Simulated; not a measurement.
# The cost of calculations on Co2Si2

Co2Si2 has 4 atoms, and is taken here with a charge of −1 and with spin multiplicity 2. A run at the PBE0-D4/def2-TZVPD level (182 basis functions) needed 52 s, on 4 threads of an Arm Neoverse V2. Every run below took under a minute.

Neighbour distances: Co–Co 2.19 Å, Co–Si 2.15 Å, Si–Si 2.51 Å. Single points, computed with an electronic-structure code. Settings: def2-TZVPD (182 functions); unrestricted; no search from other starts. Hardware for each run: 4 threads of an Arm Neoverse V2.

| Method | Energy (hartree) | Wall time | Notes |
| --- | --- | --- | --- |
| PBE-D4 | −3343.89533 | 7.5 s | started from an earlier run |
| r²SCAN-D4 | −3344.51832 | 39 s | started from an earlier run |
| PBE0-D4 | −3343.84316 | 52 s |  |

No ratio to PBE-D4 is drawn for r²SCAN-D4 or PBE0-D4, because of different settings or a start from an earlier run. The highest filled level lies above zero in at least one run, where the extra charge is then held only by the finite basis. ⟨S²⟩ of the unrestricted determinant reaches 2.48, against 0.75 for a pure spin state.

The PBE0-D4 run was launched with `dft run in.yaml --threads 4 --pin off --events-out ev --progress --plain --max-ram 4787MiB`.

Each time is the wall time of a single run on a shared host, where other jobs can slow it. The program was a development build of December 2026, and later builds may differ in speed. Results belong to these settings; their convergence is not shown here.
